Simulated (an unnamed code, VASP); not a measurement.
# YIr: results and run times by method

The system is a crystal of composition YIr. A run at the r²SCAN level (2 atoms, 10×10×10 k mesh) finished in 1.7 min in VASP, with 1 MPI rank on an Intel Xeon Platinum 8488C (Sapphire Rapids).

Cell: 2 atoms, space group Pm-3m, edges of 3.400 Å, angles of 90°, 19.65 Å³ per atom. Single points, run with VASP 6.6.1. Settings: a 10×10×10 k mesh; no spin polarisation. Hardware for each run: 1 MPI rank on an Intel Xeon Platinum 8488C (Sapphire Rapids).
- PBE (plane waves to 500 eV with PAW (Ir, Y_sv)): 41 s; no gap, pressure 3.5 GPa
- PBEsol (plane waves to 500 eV with PAW (Ir, Y_sv)): 34 s; no gap, pressure −2.0 GPa
- r²SCAN (plane waves to 550 eV with PAW (Ir, Y_sv); also fields on a grid): 1.7 min; no gap, pressure 2.3 GPa

No ratio to PBE is drawn for r²SCAN, since the runs differ in settings. The time of r²SCAN includes a first step with PBE, which took 29 s. A busy host probably lengthened the runs of PBE and PBEsol.

Starting cell: 2 atoms, space group Pm-3m, edges of 3.542 Å, angles of 90°, 22.21 Å³ per atom. Relaxation of cell and atoms, computed with the unnamed code. Settings: plane waves to 500 eV with PAW; a 6×6×6 k mesh; no spin polarisation; r²SCAN. Result: relaxed volume 19.99 Å³/atom, no gap.

Each step of the r²SCAN (VASP) run was launched with `mpirun -np 1 vasp_std > vasp.out`.

Each time is the wall time of a single run on a shared host, where other jobs can slow it. The results hold for the settings shown, and need not be converged.
